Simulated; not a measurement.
# What HF and r²SCAN cost for C2H8Si2

C2H8Si2 has 12 atoms, and is taken here as neutral and with spin multiplicity 1. A run at the r²SCAN-D4/def2-SVP level (104 basis functions) finished in 2.7 s, on 2 threads of an Intel Xeon at 2.5 GHz (Skylake/Cascade Lake). Every run below took under ten seconds.

Neighbour distances: Si–C 1.77 to 1.86 Å, Si–H 1.47 to 1.48 Å, C–H 1.08 to 1.09 Å. No bond of normal length joins CH4Si2 and CH4, which come within 2.64 Å. Single points, run with an electronic-structure code. Hardware for each run: 2 threads of an Intel Xeon at 2.5 GHz (Skylake/Cascade Lake).
- r²SCAN-D4 (def2-SVP, 104 functions; no search from other starts): 2.7 s; energy −659.57122 hartree
- HF (STO-3G, 36 functions): 0.48 s; energy −650.54335 hartree

No ratio is drawn from the two times, since the runs differ in settings.

The r²SCAN-D4/def2-SVP run was launched with `dft run input.yaml --threads 2 --pin off --max-ram 4350MiB --events-out events.jsonl --progress --plain --runs-dir runs`.

Each time is the wall time of a single run on a shared host, where other jobs can slow it. The times of the program are those of a development build of December 2026. Unless noted, its times include a search for a lower state from other starts. Results belong to these settings; their convergence is not shown here.
